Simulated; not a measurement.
# What PBE and r²SCAN cost for VCr

The system is a crystal of composition VCr. A relaxation of cell and atoms at the r²SCAN level (2 atoms, 22×22×14 k mesh) took 2.3 min, on 1 thread of an Intel Xeon 6975P-C (Granite Rapids).

Starting cell: 2 atoms, space group Cmmm, edges of 2.553, 2.553 and 4.002 Å, angles of 90°, 90° and 110.7°, 12.20 Å³ per atom. Relaxations of cell and atoms, run with an electronic-structure code. Settings: a 22×22×14 k mesh; no spin polarisation.

| Method | Basis | Relaxed volume (Å³/atom) | Gap (eV) | Wall time | Hardware |
| --- | --- | --- | --- | --- | --- |
| PBE | PAW, 420 eV | 12.38 | none | 2.1 min | 1 thread, Intel Xeon Platinum 8488C (Sapphire Rapids) |
| r²SCAN | PAW, 500 eV | 12.17 | none | 2.3 min | 1 thread, Intel Xeon 6975P-C (Granite Rapids) |

No ratio is drawn from the two times, since the runs differ in hardware and settings.

The r²SCAN run was launched with `dft run input.yaml --threads 1 --pin off --max-ram 2560MiB --backend cpu --events-out ev --progress --plain --runs-dir out`.

Times are wall-clock times, each measured once on a shared host, where other jobs can slow it. The program was a development build of December 2026, and later builds may differ in speed. Results belong to these settings; their convergence is not shown here.
